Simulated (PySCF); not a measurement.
How long does PBE0 take for C2H9BN2?

C2H9BN2 (SMILES [H]N=CC[NH2+][BH3-]) has 14 atoms, and is taken here as neutral and with spin multiplicity 1. An NMR calculation at the PBE0/pcSseg-1 level (130 basis functions) needed 7.1 s in PySCF, on 1 thread of an Arm Neoverse V2. Every run below took under a minute.

Neighbour distances include: C–N 1.26 to 1.46 Å, B–N 1.63 Å, C–C 1.51 Å, N–H 1.02 to 1.03 Å. NMR calculations, computed with PySCF 2.14.0 (with in-house routines). Settings: density fitting. Each one ran with 1 thread of an Arm Neoverse V2.

Method     Basis                     Mean C shielding (ppm)  Mean H shielding (ppm)  HOMO–LUMO gap (eV)  Wall time  Notes
CAM-B3LYP  pcSseg-2 (306 functions)  61.0                    27.27                   9.36                37 s
PBE0       pcSseg-1 (130 functions)  66.4                    27.26                   7.43                7.1 s      continuum solvent, dimethylsulfoxide

No cost ratio is given, since the runs differ in settings.

Each time is the wall time of a single run on a host shared with other jobs, which makes it rough. The results hold for the settings shown, and need not be converged.
